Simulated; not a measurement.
# How long does r²SCAN take for CH4Ge2Si?

CH4Ge2Si (SMILES [CH3][Ge]1=[Ge]=[SiH]1) has 8 atoms, and is taken here as neutral and with spin multiplicity 1. A run at the r²SCAN-D4/def2-SVP level (116 basis functions) took 2.5 s, on 2 threads of an Intel Xeon Platinum 8259CL (Cascade Lake). Every run below took under ten seconds.

Neighbour distances include: Ge–Ge 2.61 Å, Ge–Si 2.18 to 2.59 Å, Ge–C 2.08 Å, Si–H 1.48 Å. Single points, run with an electronic-structure code. Each run used 2 threads of an Intel Xeon Platinum 8259CL (Cascade Lake).

| Method | Basis | Energy (hartree) | HOMO–LUMO gap (eV) | Wall time | Notes |
| --- | --- | --- | --- | --- | --- |
| r²SCAN-D4 | def2-SVP (116 functions) | −4483.25354 | 2.32 | 2.5 s | no search from other starts |
| HF | STO-3G (54 functions) | −4428.66922 | – | 0.64 s |  |

No ratio is drawn from the two times, since the runs differ in settings.

The r²SCAN-D4/def2-SVP run was launched with `dft run input.yaml --threads 2 --pin off --max-ram 4350MiB --events-out events.jsonl --progress --plain --runs-dir runs`.

Each time is the wall time of a single run on a shared host, where other jobs can slow it. The times of the program are those of a development build of December 2026. Unless noted, its times include a search for a lower state from other starts. The results hold for the settings shown, and need not be converged.
